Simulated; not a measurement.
# How long does CCSD(T) take for K3O?

K3O has 4 atoms, and is taken here with a charge of +1 and with spin multiplicity 3, which need not be its ground state. A run at the CCSD(T)/def2-TZVPP level (130 basis functions) finished in 46 s, on 4 threads of an Arm Neoverse V1, building on an earlier run. Every run below took under a minute.

Neighbour distances: K–K 4.21 to 4.79 Å, K–O 2.56 to 2.63 Å. Single points, run with an electronic-structure code. Settings: unrestricted; no search from other starts. Hardware for each run: 4 threads of an Arm Neoverse V1.

| Method | Basis | Energy (hartree) | Correlation energy (hartree) | Wall time | Notes |
| --- | --- | --- | --- | --- | --- |
| BLYP-D4 | def2-TZVP (130 functions) | −1874.85826 | – | 7.0 s | started from an earlier run |
| PBE-D4 | def2-TZVP (130 functions) | −1874.13446 | – | 3.5 s | started from an earlier run |
| r²SCAN-D4 | def2-TZVP (130 functions) | −1874.72232 | – | 17 s | started from an earlier run |
| HF | STO-3G (44 functions) | −1853.08047 | – | 0.25 s |  |
| PBE0-D4 | def2-TZVP (130 functions) | −1874.27698 | – | 7.5 s | started from an earlier run |
| ωB97M-V | def2-TZVP (130 functions) | −1874.76638 | – | 28 s | started from an earlier run |
| PBE-QIDH | def2-TZVP (130 functions) | −1873.96530 | – | 8.0 s | 16 frozen orbitals; started from an earlier run |
| MP2 | def2-TZVP (130 functions) | −1872.93080 | −0.67620 | 1.9 s | 16 frozen orbitals; started from an earlier run |
| RPA@PBE | def2-TZVP (130 functions) | −1873.30098 | −1.07571 | 4.4 s | 16 frozen orbitals; started from an earlier run |
| CCSD(T) | def2-TZVPP (130 functions) | −1872.98821 | −0.73362 | 46 s | 16 frozen orbitals; started from an earlier run |

No ratio to PBE-D4/def2-TZVP is drawn for the higher levels, because of different settings or a start from an earlier run.

The CCSD(T)/def2-TZVPP run was launched with `dft run in.yaml --threads 4 --pin off --events-out ev --progress --plain --max-ram 3916MiB`.

Each time is the wall time of a single run on a shared host, where other jobs can slow it. The times of the program are those of a development build of December 2026. The results hold for the settings shown, and need not be converged.
